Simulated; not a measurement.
What r²SCAN and CCSD(T) cost for SnSiH2SF

SnSiH2SF (SMILES F[SiH2][S]#[Sn]) has 6 atoms, and is taken here as neutral and with spin multiplicity 2. A run at the CCSD(T)/def2-SVP level (86 basis functions) needed 20 s, on 2 threads of an Arm Neoverse V1. Every run below took under a minute.

Neighbour distances: Sn–S 2.47 Å, Si–S 2.13 Å, Si–F 1.63 Å, Si–H 1.49 Å. Single points, computed with an electronic-structure code. Settings: unrestricted; core potential. Hardware for each run: 2 threads of an Arm Neoverse V1.

Method   Basis                       Energy (hartree)  Correlation energy (hartree)  Dipole (D)  Wall time  Notes
PBE0     def2-TZVPD (203 functions)  −1002.85949       –                             2.01        29 s       also forces
MP2      def2-TZVPP (193 functions)  −1001.44321       −0.82761                      –           19 s       15 frozen orbitals
CCSD(T)  def2-SVP (86 functions)     −1000.76459       −0.53181                      –           20 s       15 frozen orbitals

No ratio to PBE0/def2-TZVPD is drawn for MP2/def2-TZVPP or CCSD(T)/def2-SVP, since the runs differ in settings.

Another geometry was used too. Neighbour distances: Sn–S 2.42 Å, Si–S 2.15 Å, Si–F 1.61 Å, Si–H 1.45 Å. Single point, computed with an electronic-structure code. Settings: def2-SVP (86 functions); unrestricted; no search from other starts; core potential. r²SCAN-D4 took 3.6 s on 2 threads of an Arm Neoverse V1. Result: energy −1002.81357 hartree.

The CCSD(T)/def2-SVP run was launched with:
    dft run input.yaml --threads 2 --pin off --max-ram 4350MiB --events-out events.jsonl --progress --plain --runs-dir runs

Each time is the wall time of a single run on a shared host, where other jobs can slow it. The program was a development build of December 2026, and later builds may differ in speed. Unless noted, its times include a search for a lower state from other starts. Results belong to these settings; their convergence is not shown here.
